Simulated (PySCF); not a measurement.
# C2H6N2SSi: results and run times by method

C2H6N2SSi (SMILES N#CC[SiH](N)S) has 12 atoms, and is taken here as neutral and with spin multiplicity 1. An NMR calculation at the B3LYP/pcSseg-1 level (146 basis functions) finished in 14 s in PySCF, on 1 thread of an Arm Neoverse V1. Every run below took under a minute.

Neighbour distances include: Si–S 2.14 Å, Si–N 1.72 Å, Si–C 1.91 Å, C–N 1.16 Å. NMR calculations, run with PySCF 2.14.0 (with in-house routines). Settings: pcSseg-1 (146 functions); density fitting. Hardware for each run: 1 thread of an Arm Neoverse V1.
- OPBE: 19 s; mean C shielding 123.8 ppm, mean H shielding 29.31 ppm, HOMO–LUMO gap 5.86 eV
- PBE: 20 s; mean C shielding 116.9 ppm, mean H shielding 29.30 ppm, HOMO–LUMO gap 5.77 eV
- B3LYP: 14 s; mean C shielding 115.0 ppm, mean H shielding 29.58 ppm, HOMO–LUMO gap 7.54 eV
- LC-ωPBE: 24 s; mean C shielding 121.5 ppm, mean H shielding 29.55 ppm, HOMO–LUMO gap 13.05 eV
- PBE0: 15 s; mean C shielding 119.5 ppm, mean H shielding 29.39 ppm, HOMO–LUMO gap 8.04 eV

At the same numerical settings on the same kind of machine, PBE0 took about 0.75 times as long as PBE. A ratio under one can come from fewer iterations or a quieter host.

Each time is the wall time of a single run on a shared host, where other jobs can slow it. The results hold for the settings shown, and need not be converged.
